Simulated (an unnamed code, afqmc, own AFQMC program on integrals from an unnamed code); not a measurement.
# VGe at 12 levels of theory: results, times and hardware

VGe has 2 atoms, and is taken here with a charge of +1 and with spin multiplicity 1. A run at the CCSDT(Q)/def2-TZVP level (93 basis functions) finished in 31 s in the unnamed code, on one NVIDIA H100 GPU and 1 thread of an AMD EPYC 7R13 (Zen 3).

Neighbour distances: V–Ge 2.36 Å. Single points, computed with the unnamed code.

| Method | Basis | Energy (hartree) | Correlation energy (hartree) | Wall time | Hardware | Notes |
| --- | --- | --- | --- | --- | --- | --- |
| PBE | def2-TZVPP (112 functions) | −3020.09058 | – | 87 s | 1 thread, Intel Xeon Platinum 8581C (Emerald Rapids) | unrestricted |
| r²SCAN | def2-TZVPP (112 functions) | −3020.58870 | – | 4.0 min | 1 thread, Intel Xeon Platinum 8581C (Emerald Rapids) | unrestricted; also forces |
| HF | def2-TZVPP (112 functions) | −3017.98459 | – | 86 s | 1 thread, Intel Xeon Platinum 8581C (Emerald Rapids) | unrestricted |
| B3LYP | def2-TZVPP (112 functions) | −3020.68708 | – | 2.0 min | 1 thread, Intel Xeon Platinum 8581C (Emerald Rapids) | unrestricted |
| BHLYP | def2-TZVPP (112 functions) | −3020.57814 | – | 3.8 min | 1 thread, Intel Xeon Platinum 8581C (Emerald Rapids) | unrestricted |
| r²SCANh | def2-TZVPP (112 functions) | −3020.56890 | – | 3.2 min | 1 thread, Intel Xeon Platinum 8581C (Emerald Rapids) | unrestricted |
| B2PLYP | def2-TZVPP (112 functions) | −3019.94409 | – | 4.6 min | 1 thread, Intel Xeon Platinum 8581C (Emerald Rapids) | 23 frozen orbitals; unrestricted |
| MP2 | def2-QZVPP (182 functions) | −3018.10138 | −0.19683 | 78 s | 1 thread, Arm Neoverse V1 | 23 frozen orbitals |
| RPA@PBE | def2-TZVPP (112 functions) | −3018.22706 | −0.41290 | 1.8 min | 1 thread, Intel Xeon Platinum 8581C (Emerald Rapids) | 23 frozen orbitals; unrestricted |
| CCSD(T) | def2-TZVPP (112 functions) | −3018.13464 | −0.15005 | 5.5 min | 1 thread, Intel Xeon Platinum 8581C (Emerald Rapids) | 23 frozen orbitals; unrestricted; also forces |

No ratio to PBE/def2-TZVPP is drawn for the higher levels, because of different hardware or settings or searches for a lower state. ⟨S²⟩ of the unrestricted determinant reaches 2.82, against 0.00 for a pure spin state. The T1 diagnostic reaches 0.083, so coupled cluster is less dependable here than usual.

The geometry is the same as above. Single points, computed with afqmc (an in-house AFQMC program). Settings: unrestricted; 8 correlated electrons; integrals made beforehand.

| Method | Basis | Energy (hartree) | Hardware | Notes |
| --- | --- | --- | --- | --- |
| AFQMC/CISD | def2-SVP (63 functions) | −3017.71375 | 1 thread, Arm Neoverse V1 | phaseless, with the CISD trial state; statistical error 0.92 millihartree |
| AFQMC/CISD | def2-TZVP (93 functions) | −3018.12358 | 1 × NVIDIA H100 + 2 threads, AMD EPYC 7R13 (Zen 3) | phaseless, with the CISD trial state; statistical error 0.36 millihartree |

Another geometry was used too. Neighbour distances: V–Ge 2.60 Å. The geometry need not be a minimum. Single points, computed with the unnamed code. Settings: def2-TZVP (93 functions); unrestricted.

| Method | Energy (hartree) | Correlation energy (hartree) | Wall time | Hardware | Notes |
| --- | --- | --- | --- | --- | --- |
| PBE | −3020.08373 | – | 80 s | 1 thread, AMD EPYC 7R13 (Zen 3) |  |
| CCSDT(Q) | −3018.12332 | −0.13812 | 31 s | 1 × NVIDIA H100 + 1 thread, AMD EPYC 7R13 (Zen 3) | 23 frozen orbitals |

No ratio is drawn from the two times, since the runs differ in hardware. ⟨S²⟩ of the unrestricted determinant reaches 2.89, against 0.00 for a pure spin state. The T1 diagnostic reaches 0.097, so coupled cluster is less dependable here than usual.

The CCSDT(Q)/def2-TZVP run was launched with `dft run in.yaml --threads 1 --pin off --events-out ev --progress --plain --max-ram 24576MiB --backend cuda --devices 0, --max-vram 18GiB`.

Times are wall-clock times, each measured once on a host shared with other jobs, which makes it rough. Other jobs may have used the GPU too. The times of the unnamed code are those of a development build of December 2026. Unless noted, its times include a search for a lower state from other starts. Results belong to these settings; their convergence is not shown here.
